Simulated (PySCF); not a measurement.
# How long does MP2 take for C2HCl2I?

C2HCl2I (SMILES ClC(Cl)=CI) has 6 atoms, and is taken here as neutral and with spin multiplicity 1. A run at the MP2/def2-SVPD level (137 basis functions) took 74 s in PySCF, on 1 thread of an Intel Xeon at 2.7 GHz.

Neighbour distances: C–I 2.06 Å, C–Cl 1.70 to 1.72 Å, C–C 1.33 Å, C–H 1.08 Å. Single points with forces, run with PySCF 2.14.0. Each run used 1 thread of an Intel Xeon at 2.7 GHz.
- PBE (6-311G**, 156 functions): 79 s; energy −7915.66695 hartree, HOMO–LUMO gap 3.98 eV, dipole 0.75 D
- HF (6-311G**, 156 functions): 27 s; energy −7912.11288 hartree, HOMO–LUMO gap 11.94 eV, dipole 0.95 D
- PBE0 (def2-SVP, 95 functions; core potential): 43 s; energy −1294.14923 hartree, HOMO–LUMO gap 6.06 eV, dipole 0.58 D
- MP2 (def2-SVPD, 137 functions; 16 frozen orbitals; core potential): 74 s; energy −1292.28237 hartree, correlation energy −0.69696 hartree

No ratio to PBE/6-311G** is drawn for PBE0/def2-SVP or MP2/def2-SVPD, since the runs differ in settings.

The MP2/def2-SVPD run was launched with `OMP_NUM_THREADS=1 python job.py`.

Times are wall-clock times, each measured once on a shared host, where other jobs can slow it. The results hold for the settings shown, and need not be converged.
